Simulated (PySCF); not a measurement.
# How long does PBE0 take for C6H10O2?

C6H10O2 (SMILES CC(C)C1COC1=O) has 18 atoms, and is taken here as neutral and with spin multiplicity 1. An NMR calculation at the PBE0/pcSseg-1 level (186 basis functions) took 28 s in PySCF, on 1 thread of an Intel Xeon Platinum 8488C (Sapphire Rapids).

Neighbour distances: C–O 1.19 to 1.44 Å, C–C 1.52 to 1.54 Å, C–H 1.09 to 1.10 Å. NMR calculations, run with PySCF 2.14.0 (with in-house routines). Settings: density fitting. Hardware for each run: 1 thread of an Intel Xeon Platinum 8488C (Sapphire Rapids).

| Method | Basis | Mean C shielding (ppm) | Mean H shielding (ppm) | HOMO–LUMO gap (eV) | Wall time | Notes |
| --- | --- | --- | --- | --- | --- | --- |
| BP86 | 6-31G (92 functions) | 134.8 | 30.79 | 5.38 | 13 s | also field gradients |
| PBE0 | pcSseg-1 (186 functions) | 122.6 | 29.76 | 8.16 | 28 s | also field gradients |
| WP04 | pcSseg-1 (186 functions) | 108.9 | 30.05 | 6.97 | 25 s |  |

No ratio to BP86/6-31G is drawn for PBE0/pcSseg-1 or WP04/pcSseg-1, since the runs differ in settings.

Each time is the wall time of a single run on a shared host, where other jobs can slow it. The results hold for the settings shown, and need not be converged.
